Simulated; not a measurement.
# C3HNNa at 2 levels of theory: results, times and hardware

C3HNNa (SMILES N#CC=[C][Na]) has 6 atoms, and is taken here as neutral and with spin multiplicity 2. A run at the r²SCAN-D4/def2-SVP level (76 basis functions) took 2.8 s, on 2 threads of an Arm Neoverse V1. Every run below took under ten seconds.

Neighbour distances: Na–C 2.25 Å, C–N 1.15 Å, C–C 1.32 to 1.41 Å, C–H 1.10 Å. Single points, computed with an electronic-structure code. Settings: unrestricted. Each run used 2 threads of an Arm Neoverse V1.
- r²SCAN-D4 (def2-SVP, 76 functions; no search from other starts): 2.8 s; energy −331.52691 hartree
- HF (STO-3G, 30 functions): 0.29 s; energy −326.26139 hartree

No cost ratio is given, since the runs differ in settings. ⟨S²⟩ of the unrestricted determinant reaches 1.09, against 0.75 for a pure spin state.

The r²SCAN-D4/def2-SVP run was launched with `dft run input.yaml --threads 2 --pin off --max-ram 4350MiB --events-out events.jsonl --progress --plain --runs-dir runs`.

Each time is the wall time of a single run on a shared host, where other jobs can slow it. The times of the program are those of a development build of December 2026. Unless noted, its times include a search for a lower state from other starts. Results belong to these settings; their convergence is not shown here.
